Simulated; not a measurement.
# How long does PBE0 take for C6H3F2?

C6H3F2 (SMILES Fc1[c-]c(F)ccc1) has 11 atoms, and is taken here with a charge of −1 and with spin multiplicity 1. A run at the PBE0-D4/def2-SVPD level (190 basis functions) needed 7.3 s, on 8 threads of an Intel Xeon at 2.5 GHz (Skylake/Cascade Lake).

Neighbour distances: C–F 1.39 Å, C–C 1.37 to 1.39 Å, C–H 1.09 Å. Single points, computed with an electronic-structure code. Each one ran with 8 threads of an Intel Xeon at 2.5 GHz (Skylake/Cascade Lake).

| Method | Basis | Energy (hartree) | Wall time | Notes |
| --- | --- | --- | --- | --- |
| LDA | def2-TZVPPD | −426.93062 | 10 s |  |
| PBE-D4 | def2-TZVPPD | −429.82491 | 13 s |  |
| r²SCAN-D4 | def2-TZVPPD | −430.07837 | 19 s |  |
| B3LYP-D4 | def2-TZVPPD | −430.31128 | 16 s |  |
| PBE0-D4 | def2-SVPD (190 functions) | −429.36473 | 7.3 s |  |
| ωB97M-V | def2-TZVPPD | −430.16103 | 33 s |  |
| B2PLYP | def2-TZVPPD | −429.98403 | 38 s | 8 frozen orbitals |

No ratio to PBE-D4/def2-TZVPPD is drawn for the higher levels, because of different settings or possibly different loads on the hosts.

The PBE0-D4/def2-SVPD run was launched with `dft run input.yaml --threads 8 --pin off --max-ram 22528MiB --backend cpu --events-out ev --progress --plain --runs-dir out`.

Times are wall-clock times, each measured once on a shared host, where other jobs can slow it. The times of the program are those of a development build of December 2026. Unless noted, its times include a search for a lower state from other starts. The results hold for the settings shown, and need not be converged.
